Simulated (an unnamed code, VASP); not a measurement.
MgTi24O48 at 3 levels of theory: results, times and hardware

The system is a supercell of composition MgTi24O48. A run at the HSE06 level (73 atoms, 1×1×1 shifted k mesh) needed 20 s in the unnamed code, on one NVIDIA GB200 GPU and 8 threads of an Arm Neoverse V2.

Cell: 73 atoms, edges of 9.183, 9.183 and 8.817 Å, angles of 90°, 10.18 Å³ per atom. Single points with forces, populations and analysis of states, run with the unnamed code. Settings: a 1×1×1 shifted k mesh; no spin polarisation; symmetry off. Each one ran with one NVIDIA GB200 GPU and 8 threads of an Arm Neoverse V2.

Method  Basis        Gap (eV)  Largest force (eV/Å)  Wall time
r²SCAN  PAW, 500 eV  0.07      0.175                 4.1 s
HSE06   PAW, 420 eV  0.34      0.266                 20 s

No cost ratio is given, since the runs differ in settings. At one k point in this cell, the results of HSE06 may be off.

The cell is the same as above. Single point with forces and stress, computed with VASP 6.6.1. Settings: plane waves to 520 eV with PAW (Mg, O, Ti_sv); a 1×1×1 shifted k mesh; no spin polarisation; symmetry off. PBEsol result: gap 0.02 eV, pressure 3.9 GPa, largest force 0.137 eV/Å.

The HSE06 run was launched with:
    dft run in.yaml --threads 8 --pin off --max-ram 118750MiB --runs-dir r --events-out ev --progress --plain --backend cuda --devices 0, --max-vram 170GiB

Each time is the wall time of a single run on a host shared with other jobs, which makes it rough. Other jobs may have used the GPU too. The times of the unnamed code are those of a development build of December 2026. Gaps lie between the cell's highest filled and lowest empty level on the k mesh. The 1×1×1 mesh is coarse, and a denser one would cost more. The results hold for the settings shown, and need not be converged.
